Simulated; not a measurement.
# How long does HSE06 take for FeSi47C48H?

The system is a supercell of composition FeSi47C48H. A run at the HSE06 level (97 atoms, 1×1×1 shifted k mesh) needed 13 min, on 8 threads of an AMD EPYC 7R43 (Zen 3), building on an earlier run.

Cell: 97 atoms, edges of 10.718, 10.718 and 10.129 Å, angles of 90°, 90° and 120°, 10.39 Å³ per atom. Single points with forces, run with an electronic-structure code. Settings: spin-polarised; total moment held.
- PBE (plane waves to 420 eV with PAW (an earlier set); 2×2×2 shifted mesh; started from an earlier run; also populations, field gradients and analysis of states): 98 s on 8 threads of an Arm Neoverse V2; gap 0.58 eV, largest force 0.039 eV/Å, net moment 1.00 μB
- r²SCAN (plane waves to 500 eV with PAW (an earlier set); 1×1×1 shifted mesh): 62 s on 8 threads of an Arm Neoverse V2; gap 1.29 eV, largest force 0.677 eV/Å, net moment 1.00 μB
- HSE06 (plane waves to 420 eV with PAW (an earlier set); 1×1×1 shifted mesh; started from an earlier run; also populations, field gradients and analysis of states): 13 min on 8 threads of an AMD EPYC 7R43 (Zen 3); largest force 0.822 eV/Å

No ratio to PBE is drawn for r²SCAN or HSE06, since the runs differ in hardware or settings. At one k point in this cell, the results of HSE06 may be off.

The HSE06 run was launched with `dft run input.yaml --threads 8 --pin off --max-ram 19783MiB --backend cpu --events-out ev --progress --plain --runs-dir out`.

Each time is the wall time of a single run on a host shared with other jobs, which makes it rough. The program was a development build of December 2026, and later builds may differ in speed. With spin, its times can include a search for a lower state. Gaps lie between the cell's highest filled and lowest empty level on the k mesh. Some runs may not have reached the lowest state. Results belong to these settings; their convergence is not shown here.
